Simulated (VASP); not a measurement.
# H2TeO4 at 2 levels of theory: results, times and hardware

The system is a crystal of composition H2TeO4. A run at the r²SCAN level (14 atoms, 4×4×5 k mesh) took 22 min in VASP, with 1 MPI rank on an AMD EPYC 7R43 (Zen 3).

Cell: 14 atoms, space group P2_1/c, edges of 5.895, 4.853 and 5.225 Å, angles of 90°, 116.1° and 90°, 9.58 Å³ per atom. Single points with forces, stress and field gradients, run with VASP 6.6.1. Settings: plane waves to 520 eV with PAW (H, O, Te); a 4×4×5 k mesh; no spin polarisation. Hardware for each run: 1 MPI rank on an AMD EPYC 7R43 (Zen 3).

| Method | Gap (eV) | Pressure (GPa) | Largest force (eV/Å) | Wall time |
| --- | --- | --- | --- | --- |
| PBE | 2.09 | 8.5 | 0.612 | 7.7 min |
| r²SCAN | 2.63 | 0.2 | 0.014 | 22 min |

No ratio is drawn from the two times, since the runs differ in settings. From PBE to r²SCAN the gap goes from 2.09 to 2.63 eV. The time of r²SCAN includes a first step with PBE, which took 4.1 min. A busy host probably lengthened the run of r²SCAN.

Each step of the r²SCAN run was launched with `mpirun -np 1 vasp_std > vasp.out`.

Each time is the wall time of a single run on a shared host, where other jobs can slow it. Gaps are read on the k mesh, which can miss the band edges. The results hold for the settings shown, and need not be converged.
